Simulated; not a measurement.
# CH4B2O at 2 levels of theory: results, times and hardware

CH4B2O has 8 atoms, and is taken here as neutral and with spin multiplicity 1. A geometry optimisation at the B3LYP-D4/STO-3G level (24 basis functions) took 14 s, on 1 thread of an Arm Neoverse V2.

Neighbour distances at the start include: B–O 1.41 to 1.42 Å, B–C 1.51 to 1.57 Å, O–H 0.99 Å, C–H 1.12 to 1.14 Å. Geometry optimisation, computed with an electronic-structure code. Settings: STO-3G (24 functions). B3LYP-D4 took 14 s on 1 thread of an Arm Neoverse V2. Result: energy −163.18727 hartree, dipole 2.96 D.

Neighbour distances at the start include: B–O 1.37 to 1.73 Å, B–C 1.47 to 1.58 Å, O–H 0.97 Å, C–H 1.10 Å. Geometry optimisation, run with an electronic-structure code. Settings: def2-SVP (76 functions). PBE-D4 took 26 s on 2 threads of an Intel Xeon 6975P-C (Granite Rapids). Result: energy −165.02238 hartree, dipole 3.69 D.

The B3LYP-D4/STO-3G run was launched with `dft run input.yaml --threads 1 --pin off --max-ram 2048MiB --backend cpu --events-out ev --progress --plain --runs-dir out`.

Each time is the wall time of a single run on a shared host, where other jobs can slow it. The times of the program are those of a development build of December 2026. Unless noted, its times include a search for a lower state from other starts. The results hold for the settings shown, and need not be converged.
